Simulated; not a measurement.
FeB2 at 2 levels of theory: results, times and hardware

The system is a crystal of composition FeB2. A relaxation of cell and atoms at the r²SCAN level (12 atoms, 4×4×4 k mesh) finished in 1.7 min, on 1 thread of an Arm Neoverse V1. Every run below took under five minutes.

Starting cell: 12 atoms, space group Pnma, edges of 4.820, 4.808 and 3.742 Å, angles of 90°, 7.23 Å³ per atom. Relaxations of cell and atoms, run with an electronic-structure code. Settings: no spin polarisation. Each run used 1 thread of an Arm Neoverse V1.

Method  Basis        k mesh  Relaxed volume (Å³/atom)  Gap (eV)  Wall time
PBE     PAW, 420 eV  8×8×10  7.20                      0.43      3.2 min
r²SCAN  PAW, 500 eV  4×4×4   7.08                      0.54      1.7 min

No ratio is drawn from the two times, since the runs differ in settings.

The r²SCAN run was launched with:
    dft run input.yaml --threads 1 --pin off --max-ram 3072MiB --backend cpu --events-out ev --progress --plain --runs-dir out

Times are wall-clock times, each measured once on a host shared with other jobs, which makes it rough. The program was a development build of December 2026, and later builds may differ in speed. Gaps are read on the k mesh, which can miss the band edges. Results belong to these settings; their convergence is not shown here.
